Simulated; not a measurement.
# MnAl11N12 at 2 levels of theory: results, times and hardware

The system is a supercell of composition MnAl11N12 with a charge of −1 per cell. A run at the HSE06 level (24 atoms, 1×1×1 shifted k mesh) finished in 13 s, on one NVIDIA H100 GPU and 4 threads of an AMD EPYC 7R13 (Zen 3).

Cell: 24 atoms, edges of 6.191, 6.191 and 9.287 Å, angles of 60°, 10.49 Å³ per atom. Single points with forces, populations and analysis of states, run with an electronic-structure code. Settings: a 1×1×1 shifted k mesh; spin-polarised; symmetry off.

| Method | Basis | Gap (eV) | Largest force (eV/Å) | Net moment (μB) | Wall time | Hardware |
| --- | --- | --- | --- | --- | --- | --- |
| r²SCAN | PAW, 500 eV | 1.97 | 0.470 | 5.00 | 17 s | 4 threads, AMD EPYC 7R13 (Zen 3) |
| HSE06 | PAW, 420 eV | 3.09 | 0.578 | 5.00 | 13 s | 1 × NVIDIA H100 + 4 threads, AMD EPYC 7R13 (Zen 3) |

No ratio is drawn from the two times, since the runs differ in hardware and settings.

The HSE06 run was launched with `dft run in.yaml --threads 4 --pin off --max-ram 42750MiB --runs-dir r --events-out ev --progress --plain --backend cuda --devices 0, --max-vram 37GiB`.

Times are wall-clock times, each measured once on a host shared with other jobs, which makes it rough. Other jobs may have used the GPU too. The times of the program are those of a development build of December 2026. With spin, its times can include a search for a lower state. Gaps lie between the cell's highest filled and lowest empty level on the k mesh. The 1×1×1 mesh is coarse, and a denser one would cost more. The results hold for the settings shown, and need not be converged.
